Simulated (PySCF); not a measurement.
# The cost of calculations on C6H18N2Si

C6H18N2Si (SMILES CCN(C)[SiH2]N(C)CC) has 27 atoms, and is taken here as neutral and with spin multiplicity 1. An NMR calculation at the PBE0/pcSseg-1 level (250 basis functions) took 3.7 min in PySCF, on 1 thread of an Intel Xeon at 2.5 GHz. Every run below took under five minutes.

Neighbour distances include: Si–N 1.73 Å, C–N 1.44 to 1.45 Å, C–C 1.52 Å, Si–H 1.50 Å. NMR calculations, computed with PySCF 2.14.0 (with in-house routines). Settings: pcSseg-1 (250 functions); density fitting. Hardware for each run: 1 thread of an Intel Xeon at 2.5 GHz.

| Method | Mean C shielding (ppm) | Mean H shielding (ppm) | HOMO–LUMO gap (eV) | Wall time | Notes |
| --- | --- | --- | --- | --- | --- |
| KT2 | 149.4 | 28.73 | 5.36 | 3.9 min |  |
| PBE0 | 151.9 | 28.95 | 7.50 | 3.7 min | also field gradients and fields on a grid |

No cost ratio is given, since the runs differ in settings.

Each time is the wall time of a single run on a shared host, where other jobs can slow it. The results hold for the settings shown, and need not be converged.
